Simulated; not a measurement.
# How long does PBE0 take for CH6BO2?

CH6BO2 has 10 atoms, and is taken here as neutral and with spin multiplicity 2. A geometry optimisation at the PBE0/6-31G* level (72 basis functions) needed 48 s, on 2 threads of an Intel Xeon Platinum 8488C (Sapphire Rapids).

Neighbour distances at the start: B–O 1.36 to 1.37 Å, O–H 0.96 to 0.97 Å, C–H 1.08 Å, B–H 1.20 Å. No bond of normal length joins BH3O2 and CH3, which come within 2.32 Å. Geometry optimisation, computed with an electronic-structure code. Settings: 6-31G* (72 functions); unrestricted. PBE0 took 48 s on 2 threads of an Intel Xeon Platinum 8488C (Sapphire Rapids). Result: energy −216.77285 hartree, dipole 1.63 D.

Neighbour distances at the start: B–O 1.36 to 1.37 Å, O–H 0.96 to 0.97 Å, C–H 1.09 Å, B–H 1.20 Å. No bond of normal length joins BH3O2 and CH3, which come within 2.32 Å. Geometry optimisation, computed with an electronic-structure code. Settings: def2-SVP (86 functions); unrestricted. r²SCAN took 79 s on 4 threads of an Arm Neoverse V1. Result: energy −216.75742 hartree, dipole 1.67 D.

The PBE0/6-31G* run was launched with `dft run input.yaml --threads 2 --pin off --max-ram 3072MiB --backend cpu --events-out ev --progress --plain --runs-dir out`.

Times are wall-clock times, each measured once on a host shared with other jobs, which makes it rough. The program was a development build of December 2026, and later builds may differ in speed. Unless noted, its times include a search for a lower state from other starts. The results hold for the settings shown, and need not be converged.
